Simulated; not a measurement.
# How long does CCSD(T) take for C2H6SeZn?

C2H6SeZn (SMILES [CH3][Zn][Se]C) has 10 atoms, and is taken here as neutral and with spin multiplicity 1. A run at the CCSD(T)/def2-TZVPP level (258 basis functions) took 2.1 min, on 4 threads of an Intel Xeon Platinum 8581C (Emerald Rapids). Every run below took under five minutes.

Neighbour distances: Zn–Se 2.30 Å, C–Se 1.97 Å, Zn–C 1.94 Å, C–H 1.09 Å. Single points, computed with an electronic-structure code. Hardware for each run: 4 threads of an Intel Xeon Platinum 8581C (Emerald Rapids).

| Method | Basis | Energy (hartree) | Correlation energy (hartree) | HOMO–LUMO gap (eV) | Dipole (D) | Wall time | Notes |
| --- | --- | --- | --- | --- | --- | --- | --- |
| BLYP-D4 | def2-TZVPP (258 functions) | −4260.92135 | – | 3.65 | – | 1.4 s |  |
| revPBE-D4 | def2-TZVPP (258 functions) | −4260.51295 | – | 3.79 | – | 1.4 s |  |
| B97M-V | def2-TZVPP (258 functions) | −4260.04004 | – | 4.11 | – | 4.7 s |  |
| r²SCAN-D4 | def2-TZVPP (258 functions) | −4260.76083 | – | 4.25 | 1.71 | 2.9 s | also forces |
| HSE06-D4 | def2-TZVPP (258 functions) | −4260.20364 | – | 4.84 | – | 2.8 s |  |
| PBE0-D4 | def2-TZVPP (258 functions) | −4260.20775 | – | 5.59 | – | 2.5 s |  |
| ωB97X-V | def2-TZVPP (258 functions) | −4260.42115 | – | 9.63 | – | 5.5 s |  |
| B2PLYP | def2-TZVPP (258 functions) | −4260.09713 | – | – | – | 4.3 s | 20 frozen orbitals |
| MP2 | def2-QZVPP (483 functions) | −4258.53051 | −1.50527 | – | – | 18 s | 20 frozen orbitals |
| RPA@PBE | def2-TZVPP (258 functions) | −4258.52173 | −1.66369 | – | – | 3.6 s | 20 frozen orbitals |
| CCSD(T) | def2-TZVPP (258 functions) | −4258.09773 | −1.16519 | – | – | 2.1 min | 20 frozen orbitals |

On like hardware and at like settings, B2PLYP/def2-TZVPP took about 3.0 times as long as BLYP-D4/def2-TZVPP, RPA@PBE/def2-TZVPP about 2.6 times and CCSD(T)/def2-TZVPP about 88 times. No ratio to BLYP-D4/def2-TZVPP is drawn for r²SCAN-D4/def2-TZVPP or MP2/def2-QZVPP, since the runs differ in settings.

The CCSD(T)/def2-TZVPP run was launched with `dft run in.yaml --threads 4 --pin off --events-out ev --progress --plain --max-ram 10444MiB`.

Times are wall-clock times, each measured once on a host shared with other jobs, which makes it rough. The times of the program are those of a development build of December 2026. Unless noted, its times include a search for a lower state from other starts. The results hold for the settings shown, and need not be converged.
